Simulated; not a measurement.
# The cost of calculations on Sr4

Sr4 has 4 atoms, and is taken here with a charge of +1 and with spin multiplicity 2. A run at the CCSD(T)/def2-TZVP level (132 basis functions) needed 2.1 min, on 4 threads of an Arm Neoverse V1, building on an earlier run. Every run below took under five minutes.

Neighbour distances: Sr–Sr 4.14 to 4.29 Å. Single points, run with an electronic-structure code. Settings: def2-TZVP (132 functions); unrestricted; no search from other starts; core potential; started from an earlier run. Hardware for each run: 4 threads of an Arm Neoverse V1.
- PBE (also forces): 3.6 s; energy −122.63621 hartree
- r²SCAN: 20 s; energy −122.66507 hartree
- B3LYP: 4.1 s; energy −122.68094 hartree
- PBE0: 8.0 s; energy −122.60639 hartree
- ωB97X-V: 40 s; energy −122.54883 hartree
- CCSD(T) (no frozen orbitals): 2.1 min; energy −121.97417 hartree, correlation energy −0.71064 hartree

No ratio to PBE is drawn for the higher levels, since the runs differ in settings. ⟨S²⟩ of the unrestricted determinant reaches 1.89, against 0.75 for a pure spin state. The T1 diagnostic reaches 0.070, so coupled cluster is less dependable here than usual.

The CCSD(T) run was launched with `dft run in.yaml --threads 4 --pin off --events-out ev --progress --plain --max-ram 3916MiB`.

Times are wall-clock times, each measured once on a shared host, where other jobs can slow it. The program was a development build of December 2026, and later builds may differ in speed. The results hold for the settings shown, and need not be converged.
